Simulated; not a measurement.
# Al2H2S2F4: results and run times by method

Al2H2S2F4 has 10 atoms, and is taken here as neutral and with spin multiplicity 1. A run at the r²SCAN-D4/def2-SVP level (138 basis functions) finished in 4.5 s, on 2 threads of an Arm Neoverse V2. Every run below took under ten seconds.

Neighbour distances: Al–S 2.36 Å, Al–Al 2.98 Å, Al–F 1.64 to 1.65 Å, S–H 1.34 Å. Single points, run with an electronic-structure code. Each one ran with 2 threads of an Arm Neoverse V2.

| Method | Basis | Energy (hartree) | HOMO–LUMO gap (eV) | Wall time | Notes |
| --- | --- | --- | --- | --- | --- |
| r²SCAN-D4 | def2-SVP (138 functions) | −1681.29388 | 7.78 | 4.5 s | no search from other starts |
| HF | STO-3G (58 functions) | −1658.01632 | – | 0.42 s |  |

No cost ratio is given, since the runs differ in settings.

The r²SCAN-D4/def2-SVP run was launched with `dft run input.yaml --threads 2 --pin off --max-ram 6090MiB --events-out events.jsonl --progress --plain --runs-dir runs`.

Each time is the wall time of a single run on a shared host, where other jobs can slow it. The times of the program are those of a development build of December 2026. Unless noted, its times include a search for a lower state from other starts. The results hold for the settings shown, and need not be converged.
